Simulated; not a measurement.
# C5H4FNO2 at 3 levels of theory: results, times and hardware

C5H4FNO2 (SMILES CC(=O)c1ocnc1F) has 13 atoms, and is taken here as neutral and with spin multiplicity 1. A run at the CCSD(T)/def2-SVP level (146 basis functions) took 50 s, on 4 threads of an Arm Neoverse V2.

Neighbour distances include: C–F 1.31 Å, C–O 1.21 to 1.38 Å, C–N 1.30 to 1.36 Å, C–C 1.38 to 1.51 Å. Single points, computed with an electronic-structure code. Hardware for each run: 4 threads of an Arm Neoverse V2.
- MP2 (def2-TZVPP, 335 functions; 9 frozen orbitals): 11 s; energy −497.13281 hartree, correlation energy −1.68404 hartree
- CCSD(T) (def2-SVP, 146 functions; 9 frozen orbitals): 50 s; energy −496.29823 hartree, correlation energy −1.43368 hartree

No cost ratio is given, since the runs differ in settings.

Another geometry was used too. Neighbour distances include: C–F 1.32 Å, C–O 1.21 to 1.36 Å, C–N 1.30 to 1.35 Å, C–C 1.38 to 1.50 Å. Single point, run with an electronic-structure code. Settings: def2-SVP (146 functions); no search from other starts. r²SCAN-D4 took 1.9 s on 4 threads of an Arm Neoverse V2. Result: energy −497.33230 hartree.

The CCSD(T)/def2-SVP run was launched with `dft run input.yaml --threads 4 --pin off --max-ram 7830MiB --events-out events.jsonl --progress --plain --runs-dir runs`.

Each time is the wall time of a single run on a host shared with other jobs, which makes it rough. The program was a development build of December 2026, and later builds may differ in speed. Unless noted, its times include a search for a lower state from other starts. Results belong to these settings; their convergence is not shown here.
